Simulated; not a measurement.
Timings for Si3O2: PBE and HSE06

Si3O2 (SMILES O1[Si]O[Si+][Si]1) has 5 atoms, and is taken here with a charge of +1 and with spin multiplicity 2. A run at the HSE06/def2-mTZVPP level (129 basis functions) finished in 3.3 s, on 4 threads of an Arm Neoverse V2. Every run below took under a minute.

Neighbour distances at the start: Si–Si 2.49 Å, Si–O 1.60 to 1.68 Å. Geometry optimisation, computed with an electronic-structure code. Settings: def2-SVP (82 functions); unrestricted. PBE-D4 took 12 s on 2 threads of an Intel Xeon Platinum 8581C (Emerald Rapids). Result: energy −1017.74027 hartree.

Another geometry was used too. Neighbour distances: Si–Si 2.40 Å, Si–O 1.61 to 1.80 Å. The geometry need not be a minimum. Single point, run with an electronic-structure code. Settings: def2-mTZVPP (129 functions); unrestricted; no search from other starts. HSE06 took 3.3 s on 4 threads of an Arm Neoverse V2. Result: energy −1018.21686 hartree.

The HSE06/def2-mTZVPP run was launched with:
    dft run in.yaml --threads 4 --pin off --events-out ev --progress --plain --max-ram 4787MiB

Times are wall-clock times, each measured once on a host shared with other jobs, which makes it rough. The times of the program are those of a development build of December 2026. Unless noted, its times include a search for a lower state from other starts. The results hold for the settings shown, and need not be converged.
